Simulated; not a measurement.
# The cost of calculations on Li31BF32

The system is a supercell of composition Li31BF32 with a charge of +2 per cell. A run at the HSE06 level (64 atoms, 1×1×1 shifted k mesh) needed 74 s, on 7 threads of an Arm Neoverse V2. Every run below took under five minutes.

Starting cell: 64 atoms, edges of 8.015 Å, angles of 90°, 8.05 Å³ per atom. Relaxation of the atoms, computed with an electronic-structure code. Further output: populations. Settings: plane waves to 420 eV with PAW; a 1×1×1 shifted k mesh; no spin polarisation; symmetry off. PBEsol took 53 s on 7 threads of an Arm Neoverse V2. Result: gap 8.67 eV.

Cell: 64 atoms, edges of 8.015 Å, angles of 90°, 8.05 Å³ per atom. Its atoms' positions may differ from those above. Single point with forces, populations and analysis of states, run with an electronic-structure code. Settings: plane waves to 420 eV with PAW; a 1×1×1 shifted k mesh; no spin polarisation; symmetry off. HSE06 took 74 s on 7 threads of an Arm Neoverse V2. Result: gap 11.08 eV, largest force 0.418 eV/Å.

The HSE06 run was launched with `dft run in.yaml --threads 7 --pin off --max-ram 13300MiB --runs-dir r --events-out ev --progress --plain`.

Times are wall-clock times, each measured once on a host shared with other jobs, which makes it rough. The times of the program are those of a development build of December 2026. Gaps lie between the cell's highest filled and lowest empty level on the k mesh. The 1×1×1 mesh is coarse, and a denser one would cost more. Results belong to these settings; their convergence is not shown here.
